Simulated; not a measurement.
The cost of calculations on CS2Si

CS2Si (SMILES [Si]=C=S=S) has 4 atoms, and is taken here as neutral and with spin multiplicity 1. A run at the r²SCAN-D4/def2-SVP level (68 basis functions) took 1.6 s, on 1 thread of an Arm Neoverse V2. Every run below took under ten seconds.

Neighbour distances: S–S 1.97 Å, C–S 1.62 Å, Si–C 1.76 Å. Single points, run with an electronic-structure code. Each run used 1 thread of an Arm Neoverse V2.

Method     Basis                    Energy (hartree)  Wall time  Notes
r²SCAN-D4  def2-SVP (68 functions)  −1123.38857       1.6 s      no search from other starts
HF         STO-3G (32 functions)    −1109.10434       0.22 s

No cost ratio is given, since the runs differ in settings.

The r²SCAN-D4/def2-SVP run was launched with:
    dft run input.yaml --threads 1 --pin off --max-ram 2610MiB --events-out events.jsonl --progress --plain --runs-dir runs

Each time is the wall time of a single run on a host shared with other jobs, which makes it rough. The program was a development build of December 2026, and later builds may differ in speed. Unless noted, its times include a search for a lower state from other starts. Results belong to these settings; their convergence is not shown here.
